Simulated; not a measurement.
# The cost of calculations on BaCu2SnS4

The system is a periodic cell of composition BaCu2SnS4. A run at the r²SCAN level (24 atoms, 6×6×4 k mesh) took 12 min, on 8 threads of an AMD EPYC 7R43 (Zen 3).

Cell: 24 atoms, space group P3_121, edges of 6.324, 6.324 and 15.537 Å, angles of 90°, 90° and 120°, 22.42 Å³ per atom. Single points, computed with an electronic-structure code. Settings: a 6×6×4 k mesh; no spin polarisation. Each run used 8 threads of an AMD EPYC 7R43 (Zen 3).

| Method | Basis | Gap (eV) | Pressure (GPa) | Largest force (eV/Å) | Wall time | Notes |
| --- | --- | --- | --- | --- | --- | --- |
| PBEsol | PAW, 420 eV | 0.41 | – | – | 2.3 min | started from an earlier run; also analysis of states |
| r²SCAN | PAW, 500 eV | 0.73 | 1.9 | 0.256 | 12 min | also forces, stress, bands on a path, DOS and populations |

No cost ratio is given, since the runs differ in settings.

The r²SCAN run was launched with `dft run input.yaml --threads 8 --pin off --max-ram 22528MiB --backend cpu --events-out ev --progress --plain --runs-dir out`.

Times are wall-clock times, each measured once on a shared host, where other jobs can slow it. The program was a development build of December 2026, and later builds may differ in speed. Gaps are read on the k mesh, which can miss the band edges. Results belong to these settings; their convergence is not shown here.
